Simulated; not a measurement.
# How long does r²SCAN take for In3GaAl4N8?

The system is a crystal of composition In3GaAl4N8. A relaxation of cell and atoms at the r²SCAN level (16 atoms, 6×6×6 k mesh) finished in 3.1 min, on 2 threads of an Intel Xeon 6975P-C (Granite Rapids).

Starting cell: 16 atoms, space group I-4m2, edges of 6.538 Å, angles of 89.5°, 120.3° and 120.3°, 12.29 Å³ per atom. Relaxation of cell and atoms, run with an electronic-structure code. Settings: plane waves to 500 eV with PAW; a 6×6×6 k mesh; no spin polarisation. r²SCAN took 3.1 min on 2 threads of an Intel Xeon 6975P-C (Granite Rapids). Result: relaxed volume 12.32 Å³/atom, gap 1.86 eV.

Starting cell: 16 atoms, space group I-4m2, edges of 6.476 Å, angles of 89.7°, 120.2° and 120.2°, 11.97 Å³ per atom. Relaxation of cell and atoms, computed with an electronic-structure code. Settings: plane waves to 420 eV with PAW; a 6×6×6 k mesh; no spin polarisation. LDA took 1.7 min on 2 threads of an AMD EPYC 7R43 (Zen 3). Result: relaxed volume 12.00 Å³/atom, gap 1.59 eV.

The r²SCAN run was launched with `dft run input.yaml --threads 2 --pin off --max-ram 5120MiB --backend cpu --events-out ev --progress --plain --runs-dir out`.

Each time is the wall time of a single run on a host shared with other jobs, which makes it rough. The program was a development build of December 2026, and later builds may differ in speed. Gaps are read on the k mesh, which can miss the band edges. The results hold for the settings shown, and need not be converged.
